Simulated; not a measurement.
# What r²SCAN and CCSD(T) cost for CHGaInP

CHGaInP has 5 atoms, and is taken here as neutral and with spin multiplicity 1. A run at the CCSD(T)/def2-SVP level (95 basis functions) took 18 s, on 1 thread of an AMD EPYC 7R43 (Zen 3). Every run below took under a minute.

Neighbour distances include: In–Ga 3.23 Å, In–P 2.67 Å, In–C 2.60 Å, Ga–C 2.17 Å. Single points, run with an electronic-structure code. Settings: core potential. Each one ran with 1 thread of an AMD EPYC 7R43 (Zen 3).

| Method | Basis | Energy (hartree) | Correlation energy (hartree) | HOMO–LUMO gap (eV) | Dipole (D) | Wall time | Notes |
| --- | --- | --- | --- | --- | --- | --- | --- |
| PBE0 | def2-TZVPD (199 functions) | −2494.61952 | – | 2.67 | 1.54 | 18 s | also forces |
| MP2 | def2-TZVPP (185 functions) | −2492.42311 | −0.79016 | – | – | 16 s | 19 frozen orbitals |
| CCSD(T) | def2-SVP (95 functions) | −2491.78246 | −0.56478 | – | – | 18 s | 19 frozen orbitals |

No ratio to PBE0/def2-TZVPD is drawn for MP2/def2-TZVPP or CCSD(T)/def2-SVP, since the runs differ in settings.

Another geometry was used too. Neighbour distances include: In–Ga 3.28 Å, In–P 2.60 Å, In–C 2.63 Å, Ga–C 2.13 Å. Single point, computed with an electronic-structure code. Settings: def2-SVP (95 functions); no search from other starts; core potential. r²SCAN-D4 took 3.9 s on 1 thread of an AMD EPYC 7R43 (Zen 3). Result: energy −2494.65024 hartree, HOMO–LUMO gap 1.31 eV.

The CCSD(T)/def2-SVP run was launched with `dft run input.yaml --threads 1 --pin off --max-ram 2610MiB --events-out events.jsonl --progress --plain --runs-dir runs`.

Each time is the wall time of a single run on a host shared with other jobs, which makes it rough. The times of the program are those of a development build of December 2026. Unless noted, its times include a search for a lower state from other starts. Results belong to these settings; their convergence is not shown here.
